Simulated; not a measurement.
# Timings for CH6O3Si2: PBE, CCSD(T) and more

CH6O3Si2 (SMILES O=C(O)O[SiH2][SiH3]) has 12 atoms, and is taken here as neutral and with spin multiplicity 1. A run at the CCSD(T)/def2-TZVPP level (292 basis functions) finished in 4.0 s, on one NVIDIA H100 GPU and 2 threads of an AMD EPYC 7R13 (Zen 3).

Neighbour distances include: Si–Si 2.34 Å, Si–O 1.71 Å, C–O 1.21 to 1.33 Å, Si–H 1.48 to 1.49 Å. Single points, run with an electronic-structure code. Hardware for each run: one NVIDIA H100 GPU and 2 threads of an AMD EPYC 7R13 (Zen 3).

| Method | Basis | Energy (hartree) | Correlation energy (hartree) | HOMO–LUMO gap (eV) | Dipole (D) | Wall time | Notes |
| --- | --- | --- | --- | --- | --- | --- | --- |
| PBE-D4 | def2-TZVPP (292 functions) | −845.98907 | – | 5.57 | 0.52 | 1.9 s | also forces |
| r²SCAN-D4 | def2-TZVPP (292 functions) | −846.38643 | – | 6.20 | 0.51 | 2.5 s | also forces |
| B3LYP-D4 | def2-TZVPP (292 functions) | −846.62758 | – | 7.37 | 0.40 | 2.9 s | also forces |
| PBE0-D4 | def2-TZVPP (292 functions) | −846.04452 | – | 7.74 | – | 2.0 s |  |
| ωB97X-V | def2-TZVPP (292 functions) | −846.38968 | – | 12.09 | – | 3.0 s |  |
| B2PLYP | def2-TZVPP (292 functions) | −846.14609 | – | – | – | 3.3 s | 14 frozen orbitals |
| MP2 | def2-QZVPP (548 functions) | −845.23483 | −1.18183 | – | – | 3.3 s | 14 frozen orbitals |
| CCSD(T) | def2-TZVPP (292 functions) | −845.20504 | −1.18205 | – | – | 4.0 s | 14 frozen orbitals |

No ratio to PBE-D4/def2-TZVPP is drawn for the higher levels, because of different settings or a GPU on a shared host.

The CCSD(T)/def2-TZVPP run was launched with `dft run in.yaml --threads 2 --pin off --events-out ev --progress --plain --max-ram 20480MiB --backend cuda --devices 0, --max-vram 18GiB`.

Times are wall-clock times, each measured once on a host shared with other jobs, which makes it rough. Other jobs may have used the GPU too. The program was a development build of December 2026, and later builds may differ in speed. Unless noted, its times include a search for a lower state from other starts. Results belong to these settings; their convergence is not shown here.
